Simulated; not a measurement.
# C4H8BClO at 2 levels of theory: results, times and hardware

C4H8BClO has 15 atoms, and is taken here as neutral and with spin multiplicity 1. A run at the CCSD(T)/def2-SVP level (142 basis functions) needed 15 s, on 2 threads of an Intel Xeon 6975P-C (Granite Rapids). Every run below took under a minute.

Neighbour distances include: C–Cl 1.83 Å, C–O 1.40 to 1.43 Å, C–C 1.52 to 1.55 Å, B–C 1.57 to 1.98 Å. Single points, computed with an electronic-structure code. Hardware for each run: 2 threads of an Intel Xeon 6975P-C (Granite Rapids).

| Method | Basis | Energy (hartree) | Correlation energy (hartree) | Wall time | Notes |
| --- | --- | --- | --- | --- | --- |
| MP2 | def2-TZVPP (340 functions) | −716.43689 | −1.20849 | 9.9 s | 11 frozen orbitals |
| CCSD(T) | def2-SVP (142 functions) | −715.84441 | −1.06217 | 15 s | 11 frozen orbitals |

No cost ratio is given, since the runs differ in settings.

The CCSD(T)/def2-SVP run was launched with `dft run input.yaml --threads 2 --pin off --max-ram 5220MiB --events-out events.jsonl --progress --plain --runs-dir runs`.

Times are wall-clock times, each measured once on a host shared with other jobs, which makes it rough. The times of the program are those of a development build of December 2026. Unless noted, its times include a search for a lower state from other starts. Results belong to these settings; their convergence is not shown here.
